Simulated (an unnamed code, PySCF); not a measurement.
# How long does B3LYP take for C2H7NO2Si?

C2H7NO2Si (SMILES CO[SiH2]NC=O) has 13 atoms, and is taken here as neutral and with spin multiplicity 1. An NMR calculation at the B3LYP/pcSseg-1 level (144 basis functions) needed 7.9 s in PySCF, on 1 thread of an AMD EPYC 9R45 (Zen 5).

Neighbour distances include: Si–O 1.66 Å, Si–N 1.77 Å, C–O 1.21 to 1.40 Å, C–N 1.36 Å. NMR calculations, computed with PySCF 2.14.0 (with in-house routines). Settings: pcSseg-1 (144 functions); density fitting. Each one ran with 1 thread of an AMD EPYC 9R45 (Zen 5).

| Method | Mean C shielding (ppm) | Mean H shielding (ppm) | HOMO–LUMO gap (eV) | Wall time |
| --- | --- | --- | --- | --- |
| B97-D | 72.8 | 26.52 | 5.42 | 13 s |
| PBE | 71.6 | 26.23 | 5.30 | 13 s |
| B3LYP | 68.8 | 26.56 | 7.52 | 7.9 s |

At the same numerical settings on the same kind of machine, B3LYP took about 0.62 times as long as PBE. A ratio under one can come from fewer iterations or a quieter host.

Another geometry was used too. Neighbour distances include: Si–O 1.62 Å, Si–N 1.75 Å, C–O 1.21 to 1.39 Å, C–N 1.34 Å. Single point, computed with the unnamed code. Settings: def2-SVP (123 functions); no search from other starts. r²SCAN-D4 result: energy −574.68849 hartree.

The r²SCAN-D4/def2-SVP run was launched with `dft run input.yaml --threads 2 --pin off --max-ram 4350MiB --events-out events.jsonl --progress --plain --runs-dir runs`.

Each time is the wall time of a single run on a host shared with other jobs, which makes it rough. Results belong to these settings; their convergence is not shown here.
